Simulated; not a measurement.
# What PBE and HSE06 cost for Cs2PtC2

The system is a crystal of composition Cs2PtC2. A run at the HSE06 level (5 atoms, 6×6×4 k mesh) took 3.1 min, on 4 threads of an Arm Neoverse V1. Every run below took under ten minutes.

Cell: 5 atoms, space group P-3m1, edges of 5.679, 5.679 and 5.229 Å, angles of 90°, 90° and 120°, 29.21 Å³ per atom. Single points with forces and stress, run with an electronic-structure code. Settings: a 6×6×4 k mesh; no spin polarisation.

| Method | Basis | Gap (eV) | Pressure (GPa) | Largest force (eV/Å) | Wall time | Hardware | Notes |
| --- | --- | --- | --- | --- | --- | --- | --- |
| PBE | PAW, 420 eV | 1.24 | 1.1 | 0.459 | 2.7 s | 4 threads, AMD EPYC (Zen 3) |  |
| r²SCAN | PAW, 500 eV | 1.38 | 0.0 | 0.000 | 7.4 s | 2 threads, Arm Neoverse V1 |  |
| HSE06 | PAW, 420 eV | 1.98 | 0.2 | 0.520 | 3.1 min | 4 threads, Arm Neoverse V1 | also bands on a path |
| PBE0 | PAW, 420 eV | 2.64 | 0.2 | 0.626 | 3.2 min | 4 threads, Arm Neoverse V1 | also bands on a path and fields on a grid |
| dielectric-dependent PBE hybrid | PAW, 420 eV | 2.08 | 0.5 | 0.210 | 4.9 min | 4 threads, Arm Neoverse V1 | also bands on a path and fields on a grid |

No ratio to PBE is drawn for the higher levels, since the runs differ in hardware and settings. The gap is 0.74 eV wider with HSE06 than with PBE.

Starting cell: 5 atoms, space group P-3m1, edges of 5.742, 5.742 and 5.256 Å, angles of 90°, 90° and 120°, 30.02 Å³ per atom. Relaxations of cell and atoms, computed with an electronic-structure code. Settings: a 6×6×4 k mesh; no spin polarisation. Each one ran with 4 threads of an Arm Neoverse V1.

| Method | Basis | Relaxed volume (Å³/atom) | Gap (eV) | Wall time |
| --- | --- | --- | --- | --- |
| LDA | PAW, 420 eV | 26.72 | 1.14 | 9.7 s |
| r²SCAN | PAW, 500 eV | 29.21 | 1.38 | 17 s |

No ratio is drawn from the two times, since the runs differ in settings.

The HSE06 run was launched with `dft run input.yaml --threads 4 --pin off --max-ram 4608MiB --backend cpu --events-out ev --progress --plain --runs-dir out`.

Times are wall-clock times, each measured once on a host shared with other jobs, which makes it rough. The program was a development build of December 2026, and later builds may differ in speed. Gaps are read on the k mesh, which can miss the band edges. Results belong to these settings; their convergence is not shown here.
